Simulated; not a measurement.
# Ga32SiN31 at 2 levels of theory: results, times and hardware

The system is a supercell of composition Ga32SiN31 with a charge of +1 per cell. A run at the HSE06 level (64 atoms, 1×1×1 shifted k mesh) finished in 26 s, on one NVIDIA GB200 GPU and 8 threads of an Arm Neoverse V2. Every run below took under a minute.

Cell: 64 atoms, edges of 8.996 Å, angles of 90°, 11.38 Å³ per atom. Single point with forces, populations and analysis of states, run with an electronic-structure code. Settings: plane waves to 420 eV with PAW; a 1×1×1 shifted k mesh; spin-polarised; symmetry off. HSE06 took 26 s on one NVIDIA GB200 GPU and 8 threads of an Arm Neoverse V2. Result: gap 1.35 eV, largest force 0.331 eV/Å, net moment 2.00 μB.

Starting cell: 64 atoms, edges of 8.996 Å, angles of 90°, 11.38 Å³ per atom. Its atoms' positions may differ from those above. Relaxation of the atoms, run with an electronic-structure code. Further output: populations. Settings: plane waves to 420 eV with PAW; a 1×1×1 shifted k mesh; no spin polarisation; symmetry off. PBEsol took 7.8 s on one NVIDIA GB200 GPU and 8 threads of an Arm Neoverse V2. Result: gap 0.11 eV.

The HSE06 run was launched with `dft run in.yaml --threads 8 --pin off --max-ram 118750MiB --runs-dir r --events-out ev --progress --plain --backend cuda --devices 0, --max-vram 170GiB`.

Each time is the wall time of a single run on a host shared with other jobs, which makes it rough. Other jobs may have used the GPU too. The program was a development build of December 2026, and later builds may differ in speed. With spin, its times can include a search for a lower state. Gaps lie between the cell's highest filled and lowest empty level on the k mesh. The 1×1×1 mesh is coarse, and a denser one would cost more. The results hold for the settings shown, and need not be converged.
